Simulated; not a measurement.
Si2H3SeCl: results and run times by method

Si2H3SeCl (SMILES Cl[SiH+][SiH2][Se]) has 7 atoms, and is taken here with a charge of +1 and with spin multiplicity 2. A run at the r²SCAN-D4/def2-SVP level (101 basis functions) needed 3.3 s, on 2 threads of an Intel Xeon 6975P-C (Granite Rapids). Every run below took under ten seconds.

Neighbour distances: Si–Se 2.23 Å, Si–Cl 1.96 Å, Si–Si 2.40 Å, Si–H 1.46 to 1.47 Å. Single points, run with an electronic-structure code. Settings: unrestricted. Hardware for each run: 2 threads of an Intel Xeon 6975P-C (Granite Rapids).

Method     Basis                     Energy (hartree)  Wall time  Notes
r²SCAN-D4  def2-SVP (101 functions)  −3441.55733       3.3 s      no search from other starts
HF         STO-3G (48 functions)     −3400.94672       1.8 s

No cost ratio is given, since the runs differ in settings.

The r²SCAN-D4/def2-SVP run was launched with:
    dft run input.yaml --threads 2 --pin off --max-ram 4350MiB --events-out events.jsonl --progress --plain --runs-dir runs

Each time is the wall time of a single run on a host shared with other jobs, which makes it rough. The program was a development build of December 2026, and later builds may differ in speed. Unless noted, its times include a search for a lower state from other starts. The results hold for the settings shown, and need not be converged.
